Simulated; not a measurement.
How long does CCSD(T) take for C5H7NO2Si?

C5H7NO2Si (SMILES O[SiH2]Oc1ccccn1) has 16 atoms, and is taken here as neutral and with spin multiplicity 1. A run at the CCSD(T)/def2-SVP level (165 basis functions) finished in 69 s, on 4 threads of an Arm Neoverse V1. Every run below took under five minutes.

Neighbour distances include: Si–O 1.65 to 1.71 Å, C–O 1.34 Å, C–N 1.34 Å, C–C 1.39 to 1.41 Å. Single points, computed with an electronic-structure code. Each one ran with 4 threads of an Arm Neoverse V1.

Method   Basis                       Energy (hartree)  Correlation energy (hartree)  HOMO–LUMO gap (eV)  Dipole (D)  Wall time  Notes
PBE0     def2-SVPD (246 functions)   −688.59485        –                             6.05                3.07        10 s       also forces
MP2      def2-TZVPP (388 functions)  −688.36722        −1.57010                      –                   –           17 s       13 frozen orbitals
CCSD(T)  def2-SVP (165 functions)    −687.59019        −1.36430                      –                   –           69 s       13 frozen orbitals

No ratio to PBE0/def2-SVPD is drawn for MP2/def2-TZVPP or CCSD(T)/def2-SVP, since the runs differ in settings.

Another geometry was used too. Neighbour distances include: Si–O 1.62 to 1.66 Å, C–O 1.33 Å, C–N 1.32 Å, C–C 1.38 to 1.40 Å. Single point, run with an electronic-structure code. Settings: def2-SVP (165 functions); no search from other starts. r²SCAN-D4 took 2.7 s on 4 threads of an Arm Neoverse V1. Result: energy −688.88944 hartree.

The CCSD(T)/def2-SVP run was launched with:
    dft run input.yaml --threads 4 --pin off --max-ram 7830MiB --events-out events.jsonl --progress --plain --runs-dir runs

Each time is the wall time of a single run on a host shared with other jobs, which makes it rough. The program was a development build of December 2026, and later builds may differ in speed. Unless noted, its times include a search for a lower state from other starts. Results belong to these settings; their convergence is not shown here.
